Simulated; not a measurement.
# What HSE06 and PBE-QIDH cost for CHBClF3O

CHBClF3O (SMILES FC(F)(F)OBCl) has 8 atoms, and is taken here as neutral and with spin multiplicity 3, which need not be its ground state. A run at the PBE-QIDH/aug-cc-pVDZ level (174 basis functions) finished in 11 s, on 4 threads of an AMD EPYC 9R45 (Zen 5). Every run below took under a minute.

Neighbour distances include: B–Cl 1.73 Å, C–F 1.32 to 1.33 Å, C–O 1.36 Å, B–O 1.36 Å. Single points with forces, run with an electronic-structure code. Each one ran with 4 threads of an AMD EPYC 9R45 (Zen 5).
- HSE06-D4 (6-31G, 69 functions; restricted open-shell): 1.5 s; energy −897.58735 hartree, dipole 2.32 D
- PBE-QIDH (aug-cc-pVDZ, 174 functions; 11 frozen orbitals; unrestricted): 11 s; energy −897.60901 hartree

No ratio is drawn from the two times, since the runs differ in settings.

The PBE-QIDH/aug-cc-pVDZ run was launched with `dft run in.yaml --threads 4 --pin off --events-out ev --progress --plain --max-ram 10444MiB`.

Each time is the wall time of a single run on a shared host, where other jobs can slow it. The times of the program are those of a development build of December 2026. Unless noted, its times include a search for a lower state from other starts. The results hold for the settings shown, and need not be converged.
